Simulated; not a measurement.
C3H3BFNS at 3 levels of theory: results, times and hardware

C3H3BFNS (SMILES Bc1csc(F)n1) has 10 atoms, and is taken here as neutral and with spin multiplicity 1. A run at the CCSD(T)/def2-SVP level (117 basis functions) took 14 s, on 2 threads of an Intel Xeon 6975P-C (Granite Rapids). Every run below took under a minute.

Neighbour distances include: C–S 1.73 to 1.77 Å, C–F 1.32 Å, C–N 1.27 to 1.40 Å, C–C 1.39 Å. Single points, computed with an electronic-structure code. Hardware for each run: 2 threads of an Intel Xeon 6975P-C (Granite Rapids).

Method   Basis                       Energy (hartree)  Correlation energy (hartree)  Wall time  Notes
MP2      def2-TZVPP (270 functions)  −692.71874        −1.17722                      9.3 s      11 frozen orbitals
CCSD(T)  def2-SVP (117 functions)    −692.06650        −1.01264                      14 s       11 frozen orbitals

No ratio is drawn from the two times, since the runs differ in settings.

Another geometry was used too. Neighbour distances include: C–S 1.71 to 1.77 Å, C–F 1.31 Å, C–N 1.27 to 1.37 Å, C–C 1.38 Å. Single point, run with an electronic-structure code. Settings: def2-SVP (117 functions); no search from other starts. r²SCAN-D4 took 1.4 s on 2 threads of an Intel Xeon 6975P-C (Granite Rapids). Result: energy −693.19543 hartree, HOMO–LUMO gap 3.95 eV.

The CCSD(T)/def2-SVP run was launched with:
    dft run input.yaml --threads 2 --pin off --max-ram 5220MiB --events-out events.jsonl --progress --plain --runs-dir runs

Each time is the wall time of a single run on a host shared with other jobs, which makes it rough. The program was a development build of December 2026, and later builds may differ in speed. Unless noted, its times include a search for a lower state from other starts. The results hold for the settings shown, and need not be converged.
